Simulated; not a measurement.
# Timings for B2NH4: PBE, CCSD(T) and more

B2NH4 has 7 atoms, and is taken here with a charge of −1 and with spin multiplicity 1. A run at the CCSD(T)/def2-TZVPPD level (179 basis functions) needed 41 s, on 2 threads of an Arm Neoverse N1. Every run below took under a minute.

Neighbour distances: B–N 1.27 Å, B–B 1.62 Å, B–H 1.21 Å, H–H 0.76 Å. No bond of normal length joins B2NH2 and H2, which come within 2.25 Å. Single points, computed with an electronic-structure code. Settings: def2-TZVPPD (179 functions). Hardware for each run: 2 threads of an Arm Neoverse N1.
- PBE-D4: 2.4 s; energy −106.69770 hartree
- r²SCAN-D4: 4.1 s; energy −106.77866 hartree
- B3LYP-D4: 3.2 s; energy −106.87683 hartree
- PBE0-D4: 2.8 s; energy −106.70179 hartree, HOMO–LUMO gap 3.80 eV
- ωB97M-V: 11 s; energy −106.78881 hartree
- CCSD(T) (3 frozen orbitals): 41 s; energy −106.60236 hartree, correlation energy −0.50088 hartree

At the same numerical settings on the same kind of machine, r²SCAN-D4 took about 1.7 times as long as PBE-D4, ωB97M-V about 4.7 times and CCSD(T) about 17 times.

The CCSD(T) run was launched with `dft run in.yaml --threads 2 --pin off --events-out ev --progress --plain --max-ram 4352MiB`.

Times are wall-clock times, each measured once on a shared host, where other jobs can slow it. The times of the program are those of a development build of December 2026. Unless noted, its times include a search for a lower state from other starts. The results hold for the settings shown, and need not be converged.
